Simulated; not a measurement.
# Timings for GeSi2H7: HF and r²SCAN

GeSi2H7 (SMILES [SiH3][SiH][GeH3]) has 10 atoms, and is taken here as neutral and with spin multiplicity 2. A run at the r²SCAN-D4/def2-SVP level (103 basis functions) finished in 3.9 s, on 2 threads of an Arm Neoverse V2. Every run below took under ten seconds.

Neighbour distances: Ge–Si 2.35 Å, Si–Si 2.30 Å, Ge–H 1.50 to 1.51 Å, Si–H 1.46 to 1.48 Å. Single points, computed with an electronic-structure code. Settings: unrestricted. Hardware for each run: 2 threads of an Arm Neoverse V2.

| Method | Basis | Energy (hartree) | Wall time | Notes |
| --- | --- | --- | --- | --- |
| r²SCAN-D4 | def2-SVP (103 functions) | −2659.63501 | 3.9 s | no search from other starts |
| HF | STO-3G (43 functions) | −2627.02755 | 0.26 s |  |

No ratio is drawn from the two times, since the runs differ in settings.

The r²SCAN-D4/def2-SVP run was launched with `dft run input.yaml --threads 2 --pin off --max-ram 4350MiB --events-out events.jsonl --progress --plain --runs-dir runs`.

Each time is the wall time of a single run on a shared host, where other jobs can slow it. The times of the program are those of a development build of December 2026. Unless noted, its times include a search for a lower state from other starts. Results belong to these settings; their convergence is not shown here.
